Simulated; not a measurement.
# What PBE and PBE0 cost for Fe2Pt

Fe2Pt has 3 atoms, and is taken here with a charge of +1 and with spin multiplicity 8, which need not be its ground state. A run at the PBE0-D4/def2-TZVP level (130 basis functions) finished in 13 s, on 4 threads of an Arm Neoverse V2.

Neighbour distances: Fe–Pt 2.36 to 2.41 Å, Fe–Fe 2.17 Å. Single points, run with an electronic-structure code. Settings: def2-TZVP (130 functions); unrestricted; no search from other starts; core potential. Hardware for each run: 4 threads of an Arm Neoverse V2.

| Method | Energy (hartree) | Wall time | Notes |
| --- | --- | --- | --- |
| PBE-D4 | −2646.15071 | 3.5 s | started from an earlier run |
| r²SCAN-D4 | −2646.56210 | 20 s | started from an earlier run |
| PBE0-D4 | −2646.06787 | 13 s |  |

No ratio to PBE-D4 is drawn for r²SCAN-D4 or PBE0-D4, because of different settings or a start from an earlier run. ⟨S²⟩ of the unrestricted determinant reaches 16.04, against 15.75 for a pure spin state.

The PBE0-D4 run was launched with `dft run in.yaml --threads 4 --pin off --events-out ev --progress --plain --max-ram 3916MiB`.

Times are wall-clock times, each measured once on a host shared with other jobs, which makes it rough. The times of the program are those of a development build of December 2026. Results belong to these settings; their convergence is not shown here.
